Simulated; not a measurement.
# C4W4 at 6 levels of theory: results, times and hardware

C4W4 has 8 atoms, and is taken here as neutral and with spin multiplicity 1. A run at the MP2/def2-TZVP level (284 basis functions) needed 67 s, on 4 threads of an Arm Neoverse V1, building on an earlier run. Every run below took under five minutes.

Neighbour distances: W–W 2.35 to 3.92 Å, W–C 1.88 to 2.90 Å, C–C 1.36 to 1.37 Å. Single points, computed with an electronic-structure code. Settings: def2-TZVP (284 functions); no search from other starts; core potential; started from an earlier run. Each run used 4 threads of an Arm Neoverse V1.
- LDA: 4.5 s; energy −418.92686 hartree, HOMO–LUMO gap 0.28 eV
- PBE-D4 (also forces): 10 s; energy −420.69336 hartree, HOMO–LUMO gap 0.35 eV, dipole 2.91 D
- r²SCAN-D4: 19 s; energy −420.71065 hartree, HOMO–LUMO gap 0.58 eV
- B3LYP-D4: 19 s; energy −420.71443 hartree, HOMO–LUMO gap 1.47 eV
- PBE0-D4: 18 s; energy −420.41766 hartree, HOMO–LUMO gap 1.83 eV
- MP2 (4 frozen orbitals): 67 s; energy −419.23185 hartree, correlation energy −2.62970 hartree

No ratio to PBE-D4 is drawn for the higher levels, since the runs differ in settings.

The MP2 run was launched with `dft run in.yaml --threads 4 --pin off --events-out ev --progress --plain --max-ram 4787MiB`.

Each time is the wall time of a single run on a host shared with other jobs, which makes it rough. The program was a development build of December 2026, and later builds may differ in speed. Results belong to these settings; their convergence is not shown here.
